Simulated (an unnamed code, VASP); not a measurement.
# What HSE06 cost for Ba5Sr3Sn8O24

The system is a periodic cell of composition Ba5Sr3Sn8O24. A run at the HSE06 level (40 atoms, 1×1×1 k mesh) finished in 2.9 min in VASP, on one NVIDIA H100 GPU and 1 MPI rank on an AMD EPYC 7R13 (Zen 3).

Cell: 40 atoms, space group P1, edges of 8.194 Å, angles of 90°, 13.75 Å³ per atom. Single point with forces and stress, run with VASP 6.6.1. Settings: plane waves to 520 eV with PAW (Ba_sv, O, Sn_d, Sr_sv); a 1×1×1 k mesh; no spin polarisation. HSE06 (PRECFOCK = Fast) took 2.9 min on one NVIDIA H100 GPU and 1 MPI rank on an AMD EPYC 7R13 (Zen 3). Result: gap 3.01 eV, pressure 0.9 GPa, largest force 0.109 eV/Å.

The time of HSE06 includes a first step with PBE, which took 37 s. A busy host probably lengthened the run of HSE06.

Starting cell: 40 atoms, edges of 8.196 Å, angles of 90°, 13.76 Å³ per atom. Relaxation of the atoms and part of the cell, run with the unnamed code. Further output: populations. Settings: plane waves to 420 eV with PAW; a 1×1×1 shifted k mesh; no spin polarisation; symmetry off; PBEsol. Result: relaxed volume 13.75 Å³/atom, gap 2.71 eV.

Each step of the HSE06 run was launched with `mpirun -np 1 vasp_gam > vasp.out`.

Times are wall-clock times, each measured once on a host shared with other jobs, which makes it rough. Other jobs may have used the GPU too. Gaps are read on the k mesh, which can miss the band edges. The 1×1×1 mesh is coarse, and a denser one would cost more. Results belong to these settings; their convergence is not shown here.
